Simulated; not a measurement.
# How long does PBE0 take for SiBr3?

SiBr3 has 4 atoms, and is taken here with a charge of −1 and with spin multiplicity 3, which need not be its ground state. A run at the PBE0-D4/def2-TZVPD level (214 basis functions) needed 44 s, on 4 threads of an Arm Neoverse V1. Every run below took under a minute.

Neighbour distances: Si–Br 2.42 Å. Single points, run with an electronic-structure code. Settings: def2-TZVPD (214 functions); unrestricted; no search from other starts. Each run used 4 threads of an Arm Neoverse V1.
- PBE-D4 (started from an earlier run): 14 s; energy −8010.76658 hartree
- r²SCAN-D4 (started from an earlier run): 34 s; energy −8011.99391 hartree
- PBE0-D4: 44 s; energy −8011.05144 hartree

No ratio to PBE-D4 is drawn for r²SCAN-D4 or PBE0-D4, because of different settings or a start from an earlier run. The highest filled level lies above zero in at least one run, where the extra charge is then held only by the finite basis.

The PBE0-D4 run was launched with `dft run in.yaml --threads 4 --pin off --events-out ev --progress --plain --max-ram 3916MiB`.

Times are wall-clock times, each measured once on a host shared with other jobs, which makes it rough. The program was a development build of December 2026, and later builds may differ in speed. The results hold for the settings shown, and need not be converged.
